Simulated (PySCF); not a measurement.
# C5H11BO: results and run times by method

C5H11BO (SMILES CB(C)CCC=O) has 18 atoms, and is taken here as neutral and with spin multiplicity 1. An NMR calculation at the PBE0/pcSseg-1 level (174 basis functions) needed 26 s in PySCF, on 1 thread of an Arm Neoverse V2. Every run below took under a minute.

Neighbour distances: C–O 1.20 Å, C–C 1.50 to 1.54 Å, B–C 1.57 to 1.58 Å, C–H 1.09 to 1.11 Å. NMR calculations with field gradients, run with PySCF 2.14.0 (with in-house routines). Settings: density fitting. Each one ran with 1 thread of an Arm Neoverse V2.
- KT3 (6-311+G(2d,p), 255 functions; also a triplet excitation): 52 s; mean C shielding 133.5 ppm, mean H shielding 30.01 ppm, HOMO–LUMO gap 4.10 eV
- PBE0 (pcSseg-1, 174 functions; also fields on a grid): 26 s; mean C shielding 125.4 ppm, mean H shielding 29.61 ppm, HOMO–LUMO gap 6.53 eV

No cost ratio is given, since the runs differ in settings.

Times are wall-clock times, each measured once on a host shared with other jobs, which makes it rough. Results belong to these settings; their convergence is not shown here.
